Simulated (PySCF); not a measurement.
# How long does PBE0 take for C7H10P2?

C7H10P2 (SMILES CCc1pccpc1C) has 19 atoms, and is taken here as neutral and with spin multiplicity 1. An NMR calculation at the PBE0/pcSseg-1 level (217 basis functions) finished in 46 s in PySCF, on 1 thread of an Arm Neoverse V1.

Neighbour distances: C–P 1.73 to 1.76 Å, C–C 1.39 to 1.53 Å, C–H 1.10 Å. NMR calculations, run with PySCF 2.14.0 (with in-house routines). Settings: pcSseg-1 (217 functions); density fitting. Hardware for each run: 1 thread of an Arm Neoverse V1.
- KT2: 62 s; mean C shielding 79.8 ppm, mean H shielding 27.50 ppm, HOMO–LUMO gap 3.15 eV
- PBE0 (continuum solvent, tetrahydrofuran): 46 s; mean C shielding 72.6 ppm, mean H shielding 27.41 ppm, HOMO–LUMO gap 4.62 eV

No ratio is drawn from the two times, since the runs differ in settings.

Times are wall-clock times, each measured once on a shared host, where other jobs can slow it. The results hold for the settings shown, and need not be converged.
